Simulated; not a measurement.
MoSi31C32 at 2 levels of theory: results, times and hardware

The system is a supercell of composition MoSi31C32 with a charge of +1 per cell. A run at the HSE06 level (64 atoms, 1×1×1 shifted k mesh) needed 17 s, on one NVIDIA GB200 GPU and 8 threads of an Arm Neoverse V2. Every run below took under a minute.

Cell: 64 atoms, edges of 8.714 Å, angles of 90°, 10.34 Å³ per atom. Single points with forces, populations and analysis of states, computed with an electronic-structure code. Settings: a 1×1×1 shifted k mesh; spin-polarised; symmetry off. Each one ran with one NVIDIA GB200 GPU and 8 threads of an Arm Neoverse V2.

Method  Basis        Gap (eV)  Largest force (eV/Å)  Net moment (μB)  Wall time
r²SCAN  PAW, 500 eV  0.44      0.305                 1.00             5.5 s
HSE06   PAW, 420 eV  –         0.137                 –                17 s

No ratio is drawn from the two times, since the runs differ in settings. At one k point in this cell, the results of HSE06 may be off.

The HSE06 run was launched with:
    dft run in.yaml --threads 8 --pin off --max-ram 118750MiB --runs-dir r --events-out ev --progress --plain --backend cuda --devices 0, --max-vram 170GiB

Times are wall-clock times, each measured once on a host shared with other jobs, which makes it rough. Other jobs may have used the GPU too. The times of the program are those of a development build of December 2026. With spin, its times can include a search for a lower state. Gaps lie between the cell's highest filled and lowest empty level on the k mesh. The 1×1×1 mesh is coarse, and a denser one would cost more. Results belong to these settings; their convergence is not shown here.
